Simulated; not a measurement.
# Timings for AlNH3S: PBE, CCSD(T) and more

AlNH3S has 6 atoms, and is taken here with a charge of −1 and with spin multiplicity 1. A run at the CCSD(T)/def2-TZVPPD level (187 basis functions) took 25 s, on 2 threads of an Arm Neoverse V2. Every run below took under a minute.

Neighbour distances: Al–S 2.10 Å, N–H 1.02 Å. No bond of normal length joins NH3 and AlS, which come within 2.62 Å. Single points, run with an electronic-structure code. Settings: def2-TZVPPD (187 functions). Hardware for each run: 2 threads of an Arm Neoverse V2.
- PBE-D4: 1.6 s; energy −696.95067 hartree
- r²SCAN-D4: 3.4 s; energy −697.23184 hartree
- B3LYP-D4: 2.5 s; energy −697.37388 hartree
- PBE0-D4: 2.2 s; energy −697.00386 hartree, HOMO–LUMO gap 4.18 eV
- ωB97M-V: 8.5 s; energy −697.25706 hartree
- CCSD(T) (11 frozen orbitals): 25 s; energy −696.30639 hartree, correlation energy −0.54192 hartree

With matching settings and hardware, r²SCAN-D4 took about 2.1 times as long as PBE-D4, ωB97M-V about 5.2 times and CCSD(T) about 15 times.

The CCSD(T) run was launched with `dft run in.yaml --threads 2 --pin off --events-out ev --progress --plain --max-ram 4352MiB`.

Each time is the wall time of a single run on a host shared with other jobs, which makes it rough. The program was a development build of December 2026, and later builds may differ in speed. Unless noted, its times include a search for a lower state from other starts. The results hold for the settings shown, and need not be converged.
